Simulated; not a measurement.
# C3H2Zn: results and run times by method

C3H2Zn has 6 atoms, and is taken here as neutral and with spin multiplicity 3, which need not be its ground state. A run at the CCSD(T)/def2-TZVP level (153 basis functions) took 4.6 min, on 2 threads of an Arm Neoverse V2.

Neighbour distances: Zn–C 2.17 Å, C–C 1.23 to 1.33 Å, C–H 1.05 to 1.08 Å. Single points, run with an electronic-structure code. Settings: unrestricted. Each run used 2 threads of an Arm Neoverse V2.

| Method | Basis | Energy (hartree) | Wall time | Notes |
| --- | --- | --- | --- | --- |
| r²SCAN-D4 | def2-SVP (83 functions) | −1894.32627 | 2.4 s | no search from other starts |
| HF | STO-3G (35 functions) | −1870.70875 | 4.2 s |  |

No ratio is drawn from the two times, since the runs differ in settings. ⟨S²⟩ of the unrestricted determinant reaches 3.41, against 2.00 for a pure spin state.

Another geometry was used too. Neighbour distances: Zn–C 2.04 Å, C–C 1.24 to 1.36 Å, C–H 1.07 to 1.10 Å. Single point, computed with an electronic-structure code. Settings: def2-TZVP (153 functions); unrestricted. CCSD(T) (8 frozen orbitals) took 4.6 min on 2 threads of an Arm Neoverse V2. Result: energy −1893.54056 hartree, correlation energy −1.05087 hartree.

⟨S²⟩ of the unrestricted determinant reaches 2.26, against 2.00 for a pure spin state.

The CCSD(T)/def2-TZVP run was launched with `dft run input.yaml --threads 2 --pin off --max-ram 4350MiB --events-out events.jsonl --progress --plain --runs-dir runs`.

Times are wall-clock times, each measured once on a shared host, where other jobs can slow it. The program was a development build of December 2026, and later builds may differ in speed. Unless noted, its times include a search for a lower state from other starts. Results belong to these settings; their convergence is not shown here.
